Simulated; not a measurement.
# CH5BOSi: results and run times by method

CH5BOSi (SMILES B=C[SiH2]O) has 9 atoms, and is taken here as neutral and with spin multiplicity 1. A run at the CCSD(T)/def2-TZVPP level (205 basis functions) took 69 s, on 2 threads of an Arm Neoverse V1. Every run below took under five minutes.

Neighbour distances include: Si–O 1.65 Å, Si–C 1.85 Å, B–C 1.37 Å, Si–H 1.48 to 1.50 Å. Single points, computed with an electronic-structure code. Settings: def2-TZVPP (205 functions). Each run used 2 threads of an Arm Neoverse V1.

| Method | Energy (hartree) | Correlation energy (hartree) | HOMO–LUMO gap (eV) | Wall time | Notes |
| --- | --- | --- | --- | --- | --- |
| PBE-D4 | −430.41096 | – | – | 2.9 s |  |
| r²SCAN-D4 | −430.63437 | – | – | 4.5 s |  |
| B3LYP-D4 | −430.78075 | – | – | 3.1 s |  |
| PBE0-D4 | −430.45136 | – | 6.04 | 3.1 s |  |
| ωB97M-V | −430.66043 | – | – | 10 s |  |
| CCSD(T) | −430.00631 | −0.68102 | – | 69 s | 8 frozen orbitals |

With matching settings and hardware, r²SCAN-D4 took about 1.6 times as long as PBE-D4, ωB97M-V about 3.5 times and CCSD(T) about 24 times.

The CCSD(T) run was launched with `dft run in.yaml --threads 2 --pin off --events-out ev --progress --plain --max-ram 4352MiB`.

Each time is the wall time of a single run on a host shared with other jobs, which makes it rough. The times of the program are those of a development build of December 2026. Unless noted, its times include a search for a lower state from other starts. Results belong to these settings; their convergence is not shown here.
